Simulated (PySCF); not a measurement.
# How long does PBE0 take for PH4Cl?

PH4Cl (SMILES Cl.P) has 6 atoms, and is taken here as neutral and with spin multiplicity 1. An NMR calculation at the PBE0/pcSseg-2 level (142 basis functions) needed 17 s in PySCF, on 1 thread of an Arm Neoverse N1.

Neighbour distances: Cl–H 1.30 Å, P–H 1.42 Å. No bond of normal length joins HCl and PH3, which come within 2.40 Å. NMR calculation with field gradients, run with PySCF 2.14.0 (with in-house routines). Settings: pcSseg-2 (142 functions); density fitting. PBE0 took 17 s on 1 thread of an Arm Neoverse N1. Result: mean H shielding 28.26 ppm, HOMO–LUMO gap 8.60 eV.

Another geometry was used too. Neighbour distances: Cl–H 1.30 Å, P–H 1.42 Å. No bond of normal length joins PH3 and HCl, which come within 2.40 Å. TDDFT calculation with polarisability, computed with PySCF 2.14.0 (with in-house routines). Settings: def2-TZVPD (125 functions); density fitting. CAM-B3LYP (6 singlets and 2 triplets) took 7.9 s on 1 thread of an Intel Xeon at 2.7 GHz. Result: lowest singlet excitation 7.13 eV, HOMO–LUMO gap 10.27 eV.

Each time is the wall time of a single run on a shared host, where other jobs can slow it. Results belong to these settings; their convergence is not shown here.
